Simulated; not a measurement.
# InSiNH5F3 at 3 levels of theory: results, times and hardware

InSiNH5F3 (SMILES [F][InH2-][NH2+][SiH](F)F) has 11 atoms, and is taken here as neutral and with spin multiplicity 1. A run at the CCSD(T)/def2-SVP level (125 basis functions) needed 23 s, on 2 threads of an Intel Xeon 6975P-C (Granite Rapids). Every run below took under a minute.

Neighbour distances include: In–F 2.03 Å, In–N 2.43 Å, Si–F 1.61 Å, Si–N 1.74 Å. Single points, run with an electronic-structure code. Settings: core potential. Each one ran with 2 threads of an Intel Xeon 6975P-C (Granite Rapids).

| Method | Basis | Energy (hartree) | Correlation energy (hartree) | Wall time | Notes |
| --- | --- | --- | --- | --- | --- |
| MP2 | def2-TZVPP (286 functions) | −835.59093 | −1.39273 | 9.0 s | 13 frozen orbitals |
| CCSD(T) | def2-SVP (125 functions) | −834.60571 | −0.98448 | 23 s | 13 frozen orbitals |

No cost ratio is given, since the runs differ in settings.

Another geometry was used too. Neighbour distances include: In–F 1.99 Å, In–N 2.55 Å, Si–F 1.59 to 1.60 Å, Si–N 1.73 Å. Single point, run with an electronic-structure code. Settings: def2-SVP (125 functions); no search from other starts; core potential. r²SCAN-D4 took 1.5 s on 2 threads of an Intel Xeon 6975P-C (Granite Rapids). Result: energy −836.59903 hartree, HOMO–LUMO gap 5.93 eV.

The CCSD(T)/def2-SVP run was launched with `dft run input.yaml --threads 2 --pin off --max-ram 5220MiB --events-out events.jsonl --progress --plain --runs-dir runs`.

Each time is the wall time of a single run on a host shared with other jobs, which makes it rough. The times of the program are those of a development build of December 2026. Unless noted, its times include a search for a lower state from other starts. Results belong to these settings; their convergence is not shown here.
